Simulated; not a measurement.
# What PBEsol and HSE06 cost for CaZn16Sn15P32

The system is a supercell of composition CaZn16Sn15P32 with a charge of −2 per cell. A run at the HSE06 level (64 atoms, 1×1×1 shifted k mesh) finished in 26 s, on one NVIDIA GB200 GPU and 8 threads of an Arm Neoverse V2. Every run below took under a minute.

Cell: 64 atoms, edges of 11.244, 11.244 and 11.281 Å, angles of 90°, 22.28 Å³ per atom. Single point with forces, populations and analysis of states, computed with an electronic-structure code. Settings: plane waves to 420 eV with PAW; a 1×1×1 shifted k mesh; no spin polarisation; symmetry off. HSE06 took 26 s on one NVIDIA GB200 GPU and 8 threads of an Arm Neoverse V2. Result: gap 2.12 eV, largest force 0.398 eV/Å.

Starting cell: 64 atoms, edges of 11.244, 11.244 and 11.281 Å, angles of 90°, 22.28 Å³ per atom. Its atoms' positions may differ from those above. Relaxation of the atoms, run with an electronic-structure code. Further output: populations. Settings: plane waves to 420 eV with PAW; a 1×1×1 shifted k mesh; no spin polarisation; symmetry off. PBEsol took 4.8 s on one NVIDIA GB200 GPU and 8 threads of an Arm Neoverse V2. Result: gap 1.21 eV.

The HSE06 run was launched with `dft run in.yaml --threads 8 --pin off --max-ram 118750MiB --runs-dir r --events-out ev --progress --plain --backend cuda --devices 0, --max-vram 170GiB`.

Each time is the wall time of a single run on a shared host, where other jobs can slow it. Other jobs may have used the GPU too. The program was a development build of December 2026, and later builds may differ in speed. Gaps lie between the cell's highest filled and lowest empty level on the k mesh. The results hold for the settings shown, and need not be converged.
